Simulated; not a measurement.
# What BLYP and CCSD(T) cost for C2H7FSi

C2H7FSi (SMILES CC[SiH2]F) has 11 atoms, and is taken here as neutral and with spin multiplicity 1. A run at the CCSD(T)/def2-QZVPP level (451 basis functions) took 43 s, on one NVIDIA H100 GPU and 2 threads of an AMD EPYC 7R13 (Zen 3). Every run below took under a minute.

Neighbour distances include: Si–F 1.61 Å, Si–C 1.86 Å, C–C 1.53 Å, Si–H 1.49 Å. Single points, run with an electronic-structure code.

| Method | Basis | Energy (hartree) | Correlation energy (hartree) | HOMO–LUMO gap (eV) | Dipole (D) | Wall time | Hardware | Notes |
| --- | --- | --- | --- | --- | --- | --- | --- | --- |
| BLYP-D4 | def2-TZVPP (233 functions) | −469.86284 | – | 6.87 | – | 2.1 s | 2 threads, AMD EPYC 7R13 (Zen 3) |  |
| revPBE-D4 | def2-TZVPP (233 functions) | −469.80932 | – | 6.92 | – | 2.1 s | 2 threads, AMD EPYC 7R13 (Zen 3) |  |
| B97M-V | def2-TZVPP (233 functions) | −469.80536 | – | 7.48 | – | 8.5 s | 2 threads, AMD EPYC 7R13 (Zen 3) |  |
| r²SCAN-D4 | def2-TZVPP (233 functions) | −469.79499 | – | 7.61 | 1.73 | 4.6 s | 2 threads, AMD EPYC 7R13 (Zen 3) | also forces |
| CAM-B3LYP-D4 | def2-TZVPP (233 functions) | −469.85746 | – | 11.42 | – | 3.7 s | 2 threads, AMD EPYC 7R13 (Zen 3) |  |
| HSE06-D4 | def2-TZVPP (233 functions) | −469.58197 | – | 8.29 | – | 3.6 s | 2 threads, AMD EPYC 7R13 (Zen 3) |  |
| PBE0-D4 | def2-TZVPP (233 functions) | −469.59853 | – | 9.07 | – | 3.0 s | 2 threads, AMD EPYC 7R13 (Zen 3) |  |
| PBE-QIDH | def2-TZVPP (233 functions) | −469.49018 | – | – | – | 6.5 s | 2 threads, AMD EPYC 7R13 (Zen 3) | 8 frozen orbitals |
| RPA@PBE | def2-TZVPP (233 functions) | −469.51801 | −1.22273 | – | – | 5.0 s | 2 threads, AMD EPYC 7R13 (Zen 3) | 8 frozen orbitals |
| CCSD(T) | def2-TZVPP (233 functions) | −469.14140 | −0.79841 | – | – | 7.5 s | 1 × NVIDIA H100 + 2 threads, AMD EPYC 7R13 (Zen 3) | 8 frozen orbitals |
| CCSD(T) | def2-QZVPP (451 functions) | −469.21136 | −0.85028 | – | – | 43 s | 1 × NVIDIA H100 + 2 threads, AMD EPYC 7R13 (Zen 3) | 8 frozen orbitals |

With matching settings and hardware, PBE0-D4/def2-TZVPP took about 1.5 times as long as BLYP-D4/def2-TZVPP, PBE-QIDH/def2-TZVPP about 3.2 times and RPA@PBE/def2-TZVPP about 2.4 times. No ratio to BLYP-D4/def2-TZVPP is drawn for r²SCAN-D4/def2-TZVPP, CCSD(T)/def2-TZVPP or CCSD(T)/def2-QZVPP, since the runs differ in hardware or settings.

The CCSD(T)/def2-QZVPP run was launched with `dft run in.yaml --threads 2 --pin off --events-out ev --progress --plain --max-ram 32768MiB --backend cuda --devices 0, --max-vram 18GiB`.

Times are wall-clock times, each measured once on a shared host, where other jobs can slow it. Other jobs may have used the GPU too. The program was a development build of December 2026, and later builds may differ in speed. Unless noted, its times include a search for a lower state from other starts. The results hold for the settings shown, and need not be converged.
